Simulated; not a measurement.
# Timings for CH5F2NO2W: PBE, CCSD(T) and more

CH5F2NO2W (SMILES C[N]=[W]([OH])([OH])([F])[F]) has 12 atoms, and is taken here as neutral and with spin multiplicity 1. A run at the CCSD(T)/def2-TZVPP level (312 basis functions) needed 28 s, on one NVIDIA H100 GPU and 2 threads of an AMD EPYC 7R13 (Zen 3).

Neighbour distances include: W–F 1.88 to 1.91 Å, W–O 1.88 to 1.91 Å, W–N 1.71 Å, C–N 1.41 Å. Single points, computed with an electronic-structure code. Settings: core potential. Hardware for each run: one NVIDIA H100 GPU and 2 threads of an AMD EPYC 7R13 (Zen 3).

| Method | Basis | Energy (hartree) | Correlation energy (hartree) | HOMO–LUMO gap (eV) | Dipole (D) | Wall time | Notes |
| --- | --- | --- | --- | --- | --- | --- | --- |
| PBE-D4 | def2-TZVPP (312 functions) | −513.12870 | – | 3.78 | 4.03 | 3.2 s | also forces |
| r²SCAN-D4 | def2-TZVPP (312 functions) | −513.37152 | – | 4.18 | 4.14 | 6.5 s | also forces |
| B3LYP-D4 | def2-TZVPP (312 functions) | −513.56709 | – | 5.57 | 4.24 | 7.5 s | also forces |
| PBE0-D4 | def2-TZVPP (312 functions) | −513.05540 | – | 6.06 | – | 5.5 s |  |
| ωB97X-V | def2-TZVPP (312 functions) | −513.33201 | – | 10.68 | – | 10 s |  |
| B2PLYP | def2-TZVPP (312 functions) | −513.13526 | – | – | – | 8.0 s | 6 frozen orbitals |
| MP2 | def2-QZVPP (573 functions) | −512.67413 | −2.05357 | – | – | 9.0 s | 6 frozen orbitals |
| CCSD(T) | def2-TZVPP (312 functions) | −512.52472 | −1.92585 | – | – | 28 s | 6 frozen orbitals |

No ratio to PBE-D4/def2-TZVPP is drawn for the higher levels, because of different settings or a GPU on a shared host.

Another geometry was used too. Neighbour distances include: W–F 1.87 to 1.91 Å, W–O 1.88 to 1.91 Å, W–N 1.71 Å, C–N 1.41 Å. Single points, computed with an electronic-structure code. Settings: def2-TZVPP (312 functions); core potential. Each run used 4 threads of an Arm Neoverse V1.

| Method | Energy (hartree) | Correlation energy (hartree) | HOMO–LUMO gap (eV) | Wall time | Notes |
| --- | --- | --- | --- | --- | --- |
| revPBE-D4 | −513.48728 | – | 3.79 | 3.7 s |  |
| RPA@PBE | −513.24251 | −2.76636 | – | 14 s | 6 frozen orbitals |

With matching settings and hardware, RPA@PBE took about 3.8 times as long as revPBE-D4.

The CCSD(T)/def2-TZVPP run was launched with `dft run in.yaml --threads 2 --pin off --events-out ev --progress --plain --max-ram 22528MiB --backend cuda --devices 0, --max-vram 18GiB`.

Times are wall-clock times, each measured once on a host shared with other jobs, which makes it rough. Other jobs may have used the GPU too. The times of the program are those of a development build of December 2026. Unless noted, its times include a search for a lower state from other starts. The results hold for the settings shown, and need not be converged.
